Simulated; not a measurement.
# B2H2O2F4: results and run times by method

B2H2O2F4 (SMILES [OH2+][B-](F)=[O+][B-](F)(F)F) has 10 atoms, and is taken here as neutral and with spin multiplicity 1. A run at the r²SCAN-D4/def2-SVP level (122 basis functions) finished in 3.0 s, on 2 threads of an Arm Neoverse V1.

Neighbour distances: B–F 1.31 to 1.44 Å, B–O 1.26 to 1.54 Å, O–H 0.97 to 1.01 Å. Single points, computed with an electronic-structure code. Hardware for each run: 2 threads of an Arm Neoverse V1.
- r²SCAN-D4 (def2-SVP, 122 functions; no search from other starts): 3.0 s; energy −600.33167 hartree, HOMO–LUMO gap 7.47 eV
- HF (STO-3G, 42 functions): 0.24 s; energy −590.06410 hartree

No ratio is drawn from the two times, since the runs differ in settings.

The r²SCAN-D4/def2-SVP run was launched with `dft run input.yaml --threads 2 --pin off --max-ram 5220MiB --events-out events.jsonl --progress --plain --runs-dir runs`.

Each time is the wall time of a single run on a shared host, where other jobs can slow it. The program was a development build of December 2026, and later builds may differ in speed. Unless noted, its times include a search for a lower state from other starts. Results belong to these settings; their convergence is not shown here.
